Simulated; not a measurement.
# What HF and r²SCAN cost for C3H2LiNa

C3H2LiNa (SMILES [CH2][C][C]1[Li][Na]1) has 7 atoms, and is taken here as neutral and with spin multiplicity 3, which need not be its ground state. A run at the r²SCAN-D4/def2-SVP level (76 basis functions) took 3.9 s, on 2 threads of an Intel Xeon at 2.5 GHz (Skylake/Cascade Lake).

Neighbour distances include: Na–C 2.86 Å, Na–Li 2.70 Å, C–C 1.24 to 1.36 Å, Li–C 1.97 Å. Single points, run with an electronic-structure code. Settings: unrestricted. Each run used 2 threads of an Intel Xeon at 2.5 GHz (Skylake/Cascade Lake).
- r²SCAN-D4 (def2-SVP, 76 functions; no search from other starts): 3.9 s; energy −284.97250 hartree
- HF (STO-3G, 31 functions): 0.54 s; energy −280.49769 hartree

No ratio is drawn from the two times, since the runs differ in settings. ⟨S²⟩ of the unrestricted determinant reaches 2.40, against 2.00 for a pure spin state.

The r²SCAN-D4/def2-SVP run was launched with `dft run input.yaml --threads 2 --pin off --max-ram 4350MiB --events-out events.jsonl --progress --plain --runs-dir runs`.

Each time is the wall time of a single run on a host shared with other jobs, which makes it rough. The times of the program are those of a development build of December 2026. Unless noted, its times include a search for a lower state from other starts. Results belong to these settings; their convergence is not shown here.
